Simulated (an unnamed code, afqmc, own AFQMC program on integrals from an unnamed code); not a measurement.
TiS: results and run times by method

TiS has 2 atoms, and is taken here with a charge of +1 and with spin multiplicity 2. A run at the CCSD(T)/def2-TZVPP level (106 basis functions) needed 21 s in the unnamed code, on one NVIDIA H100 GPU and 2 threads of an AMD EPYC 7R13 (Zen 3).

Neighbour distances: Ti–S 2.01 Å. Single points, run with the unnamed code.

Method    Basis                       Energy (hartree)  Correlation energy (hartree)  Wall time  Hardware                                            Notes
PBE       def2-SVP (49 functions)     −1246.75029       –                             7.5 s      1 thread, Intel Xeon 6975P-C (Granite Rapids)       unrestricted
r²SCAN    def2-SVP (49 functions)     −1247.08610       –                             4.3 s      1 thread, Intel Xeon 6975P-C (Granite Rapids)       unrestricted
HF        def2-SVP (49 functions)     −1245.47135       –                             6.5 s      1 thread, Intel Xeon 6975P-C (Granite Rapids)       unrestricted
B3LYP     def2-SVP (49 functions)     −1247.16470       –                             1.8 s      1 thread, Intel Xeon 6975P-C (Granite Rapids)       unrestricted
HSE06     def2-SVP (49 functions)     −1246.77856       –                             1.8 s      1 thread, Intel Xeon 6975P-C (Granite Rapids)       unrestricted
PBE0      def2-SVP (49 functions)     −1246.79319       –                             2.0 s      1 thread, Intel Xeon 6975P-C (Granite Rapids)       unrestricted
B2PLYP    def2-QZVPP (163 functions)  −1247.04778       –                             7.0 s      1 × NVIDIA H100 + 2 threads, AMD EPYC 7R13 (Zen 3)  14 frozen orbitals; unrestricted
PBE-QIDH  def2-SVP (49 functions)     −1246.45942       –                             9.0 s      1 thread, Intel Xeon 6975P-C (Granite Rapids)       14 frozen orbitals; unrestricted
MP2       cc-pVDZ (61 functions)      −1246.03518       −0.30969                      10 s       1 thread, Intel Xeon 6975P-C (Granite Rapids)       10 frozen orbitals; unrestricted
RPA@PBE   def2-SVP (49 functions)     −1245.78574       −0.37936                      7.5 s      1 thread, Intel Xeon 6975P-C (Granite Rapids)       14 frozen orbitals; unrestricted
CCSD(T)   def2-SVP (49 functions)     −1245.69829       −0.25425                      18 s       1 thread, Intel Xeon 6975P-C (Granite Rapids)       14 frozen orbitals; restricted open-shell
CCSDT(Q)  STO-3G (27 functions)       −1232.85686       −0.11830                      6.5 s      1 thread, Intel Xeon 6975P-C (Granite Rapids)       14 frozen orbitals; unrestricted

No ratio to PBE/def2-SVP is drawn for the higher levels, because of different hardware or settings or searches for a lower state. ⟨S²⟩ of the unrestricted determinant reaches 1.53, against 0.75 for a pure spin state. The T1 diagnostic reaches 0.070, so coupled cluster is less dependable here than usual.

The geometry is the same as above. Single point, computed with afqmc (an in-house AFQMC program). Settings: def2-SVP (49 functions); restricted open-shell; 9 correlated electrons; integrals made beforehand. AFQMC/CISD (phaseless, with the CISD trial state; statistical error 0.13 millihartree) result: energy −1245.69467 hartree.

Another geometry was used too. Neighbour distances: Ti–S 2.07 Å. Single points, computed with the unnamed code. Settings: def2-TZVPP (106 functions). Hardware for each run: one NVIDIA H100 GPU and 2 threads of an AMD EPYC 7R13 (Zen 3).

Method   Energy (hartree)  Correlation energy (hartree)  Wall time  Notes
PBE      −1246.99893       –                             5.5 s      unrestricted
RPA@PBE  −1246.12127       −0.48034                      4.6 s      14 frozen orbitals; unrestricted
CCSD(T)  −1246.00510       −0.31366                      21 s       14 frozen orbitals; restricted open-shell; also forces

No ratio to PBE is drawn for RPA@PBE or CCSD(T), because of different settings or searches for a lower state. The T1 diagnostic reaches 0.068, so coupled cluster is less dependable here than usual. A busy host probably lengthened the run of PBE.

The CCSD(T)/def2-TZVPP run was launched with:
    dft run in.yaml --threads 2 --pin off --events-out ev --progress --plain --max-ram 16896MiB --backend cuda --devices 0, --max-vram 18GiB

Times are wall-clock times, each measured once on a host shared with other jobs, which makes it rough. Other jobs may have used the GPU too. The unnamed code was a development build of December 2026, and later builds may differ in speed. Unless noted, its times include a search for a lower state from other starts. The results hold for the settings shown, and need not be converged.
